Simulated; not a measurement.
# C4H8OSe: results and run times by method

C4H8OSe (SMILES [SeH]CC1COC1) has 14 atoms, and is taken here as neutral and with spin multiplicity 1. A run at the r²SCAN-D4/def2-SVP level (142 basis functions) took 2.1 s, on 4 threads of an Arm Neoverse V1.

Neighbour distances include: C–Se 1.97 Å, C–O 1.43 Å, C–C 1.51 to 1.54 Å, Se–H 1.45 Å. Single points, run with an electronic-structure code. Each run used 4 threads of an Arm Neoverse V1.
- r²SCAN-D4 (def2-SVP, 142 functions; no search from other starts): 2.1 s; energy −2633.36123 hartree
- HF (STO-3G, 51 functions): 0.22 s; energy −2601.66283 hartree

No cost ratio is given, since the runs differ in settings.

The r²SCAN-D4/def2-SVP run was launched with `dft run input.yaml --threads 4 --pin off --max-ram 7830MiB --events-out events.jsonl --progress --plain --runs-dir runs`.

Times are wall-clock times, each measured once on a shared host, where other jobs can slow it. The times of the program are those of a development build of December 2026. Unless noted, its times include a search for a lower state from other starts. Results belong to these settings; their convergence is not shown here.
